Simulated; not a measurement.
C5H6O2SSi: results and run times by method

C5H6O2SSi (SMILES C#CC1S[SiH2]OC1C=O) has 15 atoms, and is taken here as neutral and with spin multiplicity 1. A run at the r²SCAN-D4/def2-SVP level (164 basis functions) finished in 3.3 s, on 4 threads of an Arm Neoverse V2.

Neighbour distances include: Si–S 2.15 Å, C–S 1.84 Å, Si–O 1.63 Å, C–O 1.20 to 1.39 Å. Single points, run with an electronic-structure code. Each one ran with 4 threads of an Arm Neoverse V2.

Method     Basis                     Energy (hartree)  Wall time  Notes
r²SCAN-D4  def2-SVP (164 functions)  −1031.51965       3.3 s      no search from other starts
HF         STO-3G (59 functions)     −1016.91874       0.28 s

No ratio is drawn from the two times, since the runs differ in settings.

The r²SCAN-D4/def2-SVP run was launched with:
    dft run input.yaml --threads 4 --pin off --max-ram 7830MiB --events-out events.jsonl --progress --plain --runs-dir runs

Each time is the wall time of a single run on a host shared with other jobs, which makes it rough. The program was a development build of December 2026, and later builds may differ in speed. Unless noted, its times include a search for a lower state from other starts. Results belong to these settings; their convergence is not shown here.
